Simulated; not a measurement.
# The cost of calculations on GaNH2TeS

GaNH2TeS (SMILES [NH2][Ga]1[S][Te]1) has 6 atoms, and is taken here as neutral and with spin multiplicity 3, which need not be its ground state. A run at the PBE0/def2-TZVPD level (214 basis functions) finished in 88 s, on 1 thread of an AMD EPYC (Zen 3). Every run below took under five minutes.

Neighbour distances include: Ga–Te 2.49 Å, Te–S 2.59 Å, Ga–S 2.18 Å, Ga–N 1.79 Å. Single point, run with an electronic-structure code. Settings: def2-TZVPD (214 functions); unrestricted; core potential. PBE0 took 88 s on 1 thread of an AMD EPYC (Zen 3). Result: energy −2646.64921 hartree.

Another geometry was used too. Neighbour distances include: Ga–Te 2.53 Å, Te–S 2.62 Å, Ga–S 2.19 Å, Ga–N 1.84 Å. Single point, computed with an electronic-structure code. Settings: def2-SVP (100 functions); unrestricted; no search from other starts; core potential. r²SCAN-D4 took 17 s on 1 thread of an AMD EPYC (Zen 3). Result: energy −2646.67530 hartree.

The PBE0/def2-TZVPD run was launched with `dft run input.yaml --threads 1 --pin off --max-ram 2610MiB --events-out events.jsonl --progress --plain --runs-dir runs`.

Each time is the wall time of a single run on a shared host, where other jobs can slow it. The times of the program are those of a development build of December 2026. Unless noted, its times include a search for a lower state from other starts. Results belong to these settings; their convergence is not shown here.
